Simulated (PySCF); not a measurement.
# The cost of calculations on C2H7NOSi2

C2H7NOSi2 (SMILES C#C[SiH](O)[SiH2]N) has 13 atoms, and is taken here as neutral and with spin multiplicity 1. An NMR calculation at the B3LYP/pcSseg-1 level (151 basis functions) finished in 14 s in PySCF, on 1 thread of an Intel Xeon Platinum 8488C (Sapphire Rapids). Every run below took under a minute.

Neighbour distances include: Si–Si 2.34 Å, Si–O 1.67 Å, Si–N 1.74 Å, Si–C 1.84 Å. NMR calculations, run with PySCF 2.14.0 (with in-house routines). Settings: pcSseg-1 (151 functions); density fitting.

| Method | Mean C shielding (ppm) | Mean H shielding (ppm) | HOMO–LUMO gap (eV) | Wall time | Hardware |
| --- | --- | --- | --- | --- | --- |
| KT3 | 96.9 | 28.83 | 4.38 | 21 s | 1 thread, Intel Xeon Platinum 8488C (Sapphire Rapids) |
| PBE | 84.7 | 28.64 | 4.27 | 23 s | 1 thread, Intel Xeon Platinum 8488C (Sapphire Rapids) |
| B3LYP | 83.6 | 28.91 | 6.08 | 14 s | 1 thread, Intel Xeon Platinum 8488C (Sapphire Rapids) |
| PBE0 | 86.9 | 28.74 | 6.48 | 18 s | 1 thread, Arm Neoverse V1 |

With matching settings and hardware, B3LYP took about 0.60 times as long as PBE. A ratio under one can come from fewer iterations or a quieter host. No ratio to PBE is drawn for PBE0, since the runs differ in hardware.

Times are wall-clock times, each measured once on a host shared with other jobs, which makes it rough. The results hold for the settings shown, and need not be converged.
